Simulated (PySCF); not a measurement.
# How long does PBE0 take for C5H7FO2?

C5H7FO2 (SMILES C=COC(=O)CCF) has 15 atoms, and is taken here as neutral and with spin multiplicity 1. An NMR calculation at the PBE0/pcSseg-1 level (171 basis functions) finished in 33 s in PySCF, on 1 thread of an Arm Neoverse N1. Every run below took under five minutes.

Neighbour distances: C–F 1.37 Å, C–O 1.20 to 1.38 Å, C–C 1.32 to 1.52 Å, C–H 1.07 to 1.09 Å. NMR calculations, run with PySCF 2.14.0 (with in-house routines). Settings: density fitting. Each run used 1 thread of an Arm Neoverse N1.

| Method | Basis | Mean C shielding (ppm) | Mean H shielding (ppm) | HOMO–LUMO gap (eV) | Wall time | Notes |
| --- | --- | --- | --- | --- | --- | --- |
| HSE06 | ANO-RCC-VDZP (147 functions) | 84.3 | 26.96 | 6.24 | 3.0 min |  |
| PBE0 | pcSseg-1 (171 functions) | 78.1 | 26.87 | 7.06 | 33 s | also field gradients |

No cost ratio is given, since the runs differ in settings.

Times are wall-clock times, each measured once on a shared host, where other jobs can slow it. The results hold for the settings shown, and need not be converged.
